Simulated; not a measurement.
# What HF and r²SCAN cost for C6H5FS

C6H5FS (SMILES C=Cc1ccc(F)s1) has 13 atoms, and is taken here as neutral and with spin multiplicity 1. A run at the r²SCAN-D4/def2-SVP level (141 basis functions) needed 1.8 s, on 4 threads of an Arm Neoverse V1.

Neighbour distances: C–S 1.73 to 1.75 Å, C–F 1.33 Å, C–C 1.33 to 1.44 Å, C–H 1.07 to 1.08 Å. Single points, run with an electronic-structure code. Hardware for each run: 4 threads of an Arm Neoverse V1.

| Method | Basis | Energy (hartree) | Wall time | Notes |
| --- | --- | --- | --- | --- |
| r²SCAN-D4 | def2-SVP (141 functions) | −729.06431 | 1.8 s | no search from other starts |
| HF | STO-3G (49 functions) | −718.49229 | 0.20 s |  |

No ratio is drawn from the two times, since the runs differ in settings.

The r²SCAN-D4/def2-SVP run was launched with `dft run input.yaml --threads 4 --pin off --max-ram 7830MiB --events-out events.jsonl --progress --plain --runs-dir runs`.

Each time is the wall time of a single run on a host shared with other jobs, which makes it rough. The program was a development build of December 2026, and later builds may differ in speed. Unless noted, its times include a search for a lower state from other starts. The results hold for the settings shown, and need not be converged.
